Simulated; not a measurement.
How long does CCSD(T) take for C2H3GaZn?

C2H3GaZn (SMILES C=[C]([ZnH])[Ga]) has 7 atoms, and is taken here as neutral and with spin multiplicity 1. A run at the CCSD(T)/def2-SVP level (106 basis functions) needed 28 s, on 2 threads of an Intel Xeon at 2.5 GHz (Skylake/Cascade Lake).

Neighbour distances include: Ga–C 2.05 Å, Zn–C 1.93 Å, C–C 1.35 Å, Zn–H 1.55 Å. Single points, computed with an electronic-structure code. Hardware for each run: 2 threads of an Intel Xeon at 2.5 GHz (Skylake/Cascade Lake).

Method   Basis                       Energy (hartree)  Correlation energy (hartree)  Wall time  Notes
MP2      def2-TZVPP (216 functions)  −3779.86022       −1.36814                      16 s       16 frozen orbitals
CCSD(T)  def2-SVP (106 functions)    −3778.76934       −0.85594                      28 s       16 frozen orbitals

No cost ratio is given, since the runs differ in settings.

Another geometry was used too. Neighbour distances include: Ga–C 2.14 Å, Zn–C 2.01 Å, C–C 1.34 Å, Zn–H 1.57 Å. Single point, computed with an electronic-structure code. Settings: def2-SVP (106 functions); no search from other starts. r²SCAN-D4 took 3.6 s on 2 threads of an Intel Xeon at 2.5 GHz (Skylake/Cascade Lake). Result: energy −3781.54889 hartree.

The CCSD(T)/def2-SVP run was launched with:
    dft run input.yaml --threads 2 --pin off --max-ram 4350MiB --events-out events.jsonl --progress --plain --runs-dir runs

Each time is the wall time of a single run on a host shared with other jobs, which makes it rough. The times of the program are those of a development build of December 2026. Unless noted, its times include a search for a lower state from other starts. The results hold for the settings shown, and need not be converged.
